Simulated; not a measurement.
# What PBE and r²SCAN cost for YNi5

The system is a crystal of composition YNi5. A relaxation of cell and atoms at the r²SCAN level (6 atoms, 12×12×10 k mesh) finished in 23 min, on 1 thread of an Intel Xeon Platinum 8175M (Skylake).

Starting cell: 6 atoms, space group P6/mmm, edges of 4.880, 4.880 and 3.980 Å, angles of 90°, 90° and 120°, 13.68 Å³ per atom. Relaxations of cell and atoms, computed with an electronic-structure code. Further output: populations. Settings: spin-polarised.

| Method | Basis | k mesh | Relaxed volume (Å³/atom) | Gap (eV) | Net moment (μB) | Wall time | Hardware | Notes |
| --- | --- | --- | --- | --- | --- | --- | --- | --- |
| PBE | PAW, 420 eV | 10×10×10 | 13.65 | none | 1.56 | 2.8 min | 2 threads, Arm Neoverse V1 |  |
| PBEsol | PAW, 420 eV | 12×12×10 | 13.02 | none | 1.38 | 11 min | 1 thread, Arm Neoverse V1 | also fields on a grid |
| r²SCAN | PAW, 500 eV | 12×12×10 | 13.25 | none | 1.92 | 23 min | 1 thread, Intel Xeon Platinum 8175M (Skylake) |  |

No ratio to PBE is drawn for r²SCAN, since the runs differ in hardware and settings.

The r²SCAN run was launched with `dft run input.yaml --threads 1 --pin off --max-ram 2560MiB --backend cpu --events-out ev --progress --plain --runs-dir out`.

Each time is the wall time of a single run on a host shared with other jobs, which makes it rough. The program was a development build of December 2026, and later builds may differ in speed. With spin, its times can include a search for a lower state. Some runs may not have reached the lowest state. Results belong to these settings; their convergence is not shown here.
